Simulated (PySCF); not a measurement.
# C4H6AlF: results and run times by method

C4H6AlF (SMILES C=C[C](=C)[AlH][F]) has 12 atoms, and is taken here as neutral and with spin multiplicity 1. An NMR calculation at the B3LYP/pcSseg-1 level (139 basis functions) took 11 s in PySCF, on 1 thread of an Arm Neoverse V1.

Neighbour distances include: Al–F 1.67 Å, Al–C 1.95 Å, C–C 1.34 to 1.46 Å, Al–H 1.58 Å. NMR calculations, run with PySCF 2.14.0 (with in-house routines). Settings: pcSseg-1 (139 functions); density fitting. Hardware for each run: 1 thread of an Arm Neoverse V1.

| Method | Mean C shielding (ppm) | Mean H shielding (ppm) | HOMO–LUMO gap (eV) | Wall time |
| --- | --- | --- | --- | --- |
| LDA | 29.5 | 24.72 | 3.73 | 15 s |
| PBE | 36.3 | 25.24 | 3.76 | 18 s |
| B3LYP | 33.9 | 25.53 | 5.17 | 11 s |
| PBE0 | 39.1 | 25.29 | 5.59 | 11 s |
| mPW1PW91 | 38.4 | 25.37 | 5.59 | 11 s |

On like hardware and at like settings, PBE0 took about 0.61 times as long as PBE. A ratio under one can come from fewer iterations or a quieter host.

Each time is the wall time of a single run on a shared host, where other jobs can slow it. The results hold for the settings shown, and need not be converged.
